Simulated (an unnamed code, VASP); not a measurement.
# How long does r²SCAN take for Ca2Co3O8?

The system is a crystal of composition Ca2Co3O8. A run at the r²SCAN level (13 atoms, 5×5×5 k mesh) took 25 min in VASP, with 1 MPI rank on an AMD EPYC (Zen 5).

Starting cell: 13 atoms, space group C2/m, edges of 6.161, 6.161 and 4.894 Å, angles of 107.1°, 107.1° and 55.3°, 11.09 Å³ per atom. Relaxation of cell and atoms, run with the unnamed code. Further output: populations. Settings: plane waves to 420 eV with PAW; a 4×4×4 k mesh; spin-polarised; PBE. Result: relaxed volume 11.36 Å³/atom, no gap, net moment 3.00 μB.

Another cell: 13 atoms, space group C2/m, edges of 5.758, 6.137 and 4.863 Å, angles of 72.7°, 90° and 118°, 10.99 Å³ per atom. Single point with forces and stress, run with VASP 6.6.1. Settings: plane waves to 520 eV with PAW (Ca_sv, Co, O); a 5×5×5 k mesh; no spin polarisation. r²SCAN took 25 min with 1 MPI rank on an AMD EPYC (Zen 5). Result: no gap, pressure −0.5 GPa, largest force 0.746 eV/Å.

The forces show that the atoms are well away from equilibrium. The time of r²SCAN includes a first step with PBE, which took 6.6 min.

Each step of the r²SCAN run was launched with `mpirun -np 1 vasp_std > vasp.out`.

Each time is the wall time of a single run on a host shared with other jobs, which makes it rough. The unnamed code was a development build of December 2026. Results belong to these settings; their convergence is not shown here.
